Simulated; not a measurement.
# The cost of calculations on Au2Cl2

Au2Cl2 has 4 atoms, and is taken here with a charge of +1 and with spin multiplicity 4, which need not be its ground state. A run at the CCSD(T)/def2-SVP level (100 basis functions) needed 45 s, on 4 threads of an Arm Neoverse V2, building on an earlier run. Every run below took under a minute.

Neighbour distances: Au–Cl 2.23 to 2.59 Å. Single points, run with an electronic-structure code. Settings: unrestricted; no search from other starts; core potential; started from an earlier run. Each run used 4 threads of an Arm Neoverse V2.

| Method | Basis | Energy (hartree) | Correlation energy (hartree) | Wall time | Notes |
| --- | --- | --- | --- | --- | --- |
| PBE-D4 | def2-TZVP (154 functions) | −1191.28648 | – | 2.9 s |  |
| r²SCAN-D4 | def2-TZVP (154 functions) | −1191.62180 | – | 8.0 s |  |
| B3LYP-D4 | def2-TZVP (154 functions) | −1191.68795 | – | 9.0 s |  |
| HSE06-D4 | def2-TZVP (154 functions) | −1191.22654 | – | 6.5 s |  |
| PBE0-D4 | def2-TZVP (154 functions) | −1191.24193 | – | 6.0 s |  |
| B2PLYP | def2-TZVP (154 functions) | −1190.89011 | – | 8.5 s | 10 frozen orbitals |
| MP2 | def2-TZVP (154 functions) | −1189.45387 | −1.14329 | 3.3 s | 10 frozen orbitals |
| RPA@PBE | def2-TZVP (154 functions) | −1189.88658 | −1.75255 | 5.0 s | 10 frozen orbitals |
| CCSD(T) | def2-SVP (100 functions) | −1188.90357 | −0.92523 | 45 s | 10 frozen orbitals |

No ratio to PBE-D4/def2-TZVP is drawn for the higher levels, because of different settings or a start from an earlier run.

The CCSD(T)/def2-SVP run was launched with `dft run in.yaml --threads 4 --pin off --events-out ev --progress --plain --max-ram 3916MiB`.

Each time is the wall time of a single run on a shared host, where other jobs can slow it. The times of the program are those of a development build of December 2026. The results hold for the settings shown, and need not be converged.
